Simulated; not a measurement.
The cost of calculations on MgZn2

MgZn2 has 3 atoms, and is taken here with a charge of +1 and with spin multiplicity 2. A run at the CCSD(T)/def2-TZVPP level (160 basis functions) took 39 s, on 4 threads of an Arm Neoverse V1, building on an earlier run. Every run below took under a minute.

Neighbour distances: Zn–Zn 2.67 Å, Mg–Zn 2.80 Å. Single points, computed with an electronic-structure code. Settings: unrestricted; no search from other starts. Hardware for each run: 4 threads of an Arm Neoverse V1.

Method   Basis                       Energy (hartree)  Correlation energy (hartree)  Wall time  Notes
PBE      def2-TZVP (128 functions)   −3757.98654       –                             1.8 s      started from an earlier run
revPBE   def2-TZVP (128 functions)   −3758.36499       –                             1.8 s      started from an earlier run
r²SCAN   def2-TZVP (128 functions)   −3758.57361       –                             4.9 s      started from an earlier run; also forces
HF       6-31G (67 functions)        −3754.36546       –                             0.60 s
BHLYP    def2-TZVP (128 functions)   −3758.56019       –                             2.6 s      started from an earlier run
LC-ωPBE  def2-TZVP (128 functions)   −3758.06564       –                             2.5 s      started from an earlier run
r²SCANh  def2-TZVP (128 functions)   −3758.54020       –                             5.5 s      started from an earlier run
B2PLYP   def2-SVPD (89 functions)    −3757.31222       –                             6.0 s      11 frozen orbitals; also forces
MP2      def2-TZVP (128 functions)   −3755.99161       −0.97202                      1.6 s      19 frozen orbitals; started from an earlier run
RPA@PBE  def2-TZVP (128 functions)   −3756.23428       −1.29291                      2.6 s      19 frozen orbitals; started from an earlier run
CCSD(T)  def2-TZVPP (160 functions)  −3756.11892       −1.09930                      39 s       19 frozen orbitals; started from an earlier run

No ratio to PBE/def2-TZVP is drawn for the higher levels, because of different settings or a start from an earlier run. ⟨S²⟩ of the unrestricted determinant reaches 1.00, against 0.75 for a pure spin state.

The CCSD(T)/def2-TZVPP run was launched with:
    dft run in.yaml --threads 4 --pin off --events-out ev --progress --plain --max-ram 3916MiB

Times are wall-clock times, each measured once on a host shared with other jobs, which makes it rough. The program was a development build of December 2026, and later builds may differ in speed. The results hold for the settings shown, and need not be converged.
